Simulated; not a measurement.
# How long does r²SCAN take for CePt2Si2?

The system is a crystal of composition CePt2Si2. A relaxation of cell and atoms at the r²SCAN level (5 atoms, 6×6×6 k mesh) needed 2.0 min, on 2 threads of an Arm Neoverse V1, building on an earlier run. Every run below took under five minutes.

Starting cell: 5 atoms, space group I4/mmm, edges of 4.217, 4.217 and 5.922 Å, angles of 69.1°, 69.1° and 90°, 18.20 Å³ per atom. Relaxation of cell and atoms, computed with an electronic-structure code. Further output: DOS, Bader charges, populations and fields on a grid. Settings: plane waves to 500 eV with PAW; a 6×6×6 k mesh; no spin polarisation; started from an earlier run. r²SCAN took 2.0 min on 2 threads of an Arm Neoverse V1. Result: relaxed volume 17.56 Å³/atom, no gap.

Another cell: 5 atoms, space group I4/mmm, edges of 5.819 Å, angles of 137.6°, 137.6° and 61.5°, 17.70 Å³ per atom. Single point with forces, stress and fields on a grid, computed with an electronic-structure code. Settings: plane waves to 420 eV with PAW; a 9×9×9 k mesh; spin-polarised. PBE took 26 s on 2 threads of an Arm Neoverse V2. Result: no gap, pressure 0.9 GPa, net moment 0.56 μB.

The r²SCAN run was launched with `dft run input.yaml --threads 2 --pin off --max-ram 2560MiB --backend cpu --events-out ev --progress --plain --runs-dir out`.

Times are wall-clock times, each measured once on a shared host, where other jobs can slow it. The program was a development build of December 2026, and later builds may differ in speed. With spin, its times can include a search for a lower state. Some runs may not have reached the lowest state. Results belong to these settings; their convergence is not shown here.
